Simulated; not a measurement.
# CH8AlN at 4 levels of theory: results, times and hardware

CH8AlN has 11 atoms, and is taken here with a charge of +1 and with spin multiplicity 2. A run at the PBE0-D4/def2-TZVP level (147 basis functions) finished in 2.0 s, on 4 threads of an Arm Neoverse V2, building on an earlier run. Every run below took under ten seconds.

Neighbour distances include: Al–N 2.04 Å, C–N 1.48 Å, Al–H 1.60 Å, N–H 1.02 Å. Single points, run with an electronic-structure code. Settings: unrestricted; no search from other starts. Hardware for each run: 4 threads of an Arm Neoverse V2.

| Method | Basis | Energy (hartree) | Wall time | Notes |
| --- | --- | --- | --- | --- |
| PBE-D4 | def2-TZVP (147 functions) | −339.52445 | 1.5 s | started from an earlier run |
| r²SCAN-D4 | def2-TZVP (147 functions) | −339.70504 | 3.7 s | started from an earlier run |
| PBE0-D4 | def2-TZVP (147 functions) | −339.55644 | 2.0 s | started from an earlier run |
| ωB97M-V | STO-3G (27 functions) | −335.67359 | 1.9 s |  |

No ratio to PBE-D4/def2-TZVP is drawn for r²SCAN-D4/def2-TZVP, PBE0-D4/def2-TZVP or ωB97M-V/STO-3G, because of different settings or a start from an earlier run.

The PBE0-D4/def2-TZVP run was launched with `dft run in.yaml --threads 4 --pin off --events-out ev --progress --plain --max-ram 3916MiB`.

Each time is the wall time of a single run on a shared host, where other jobs can slow it. The times of the program are those of a development build of December 2026. The results hold for the settings shown, and need not be converged.
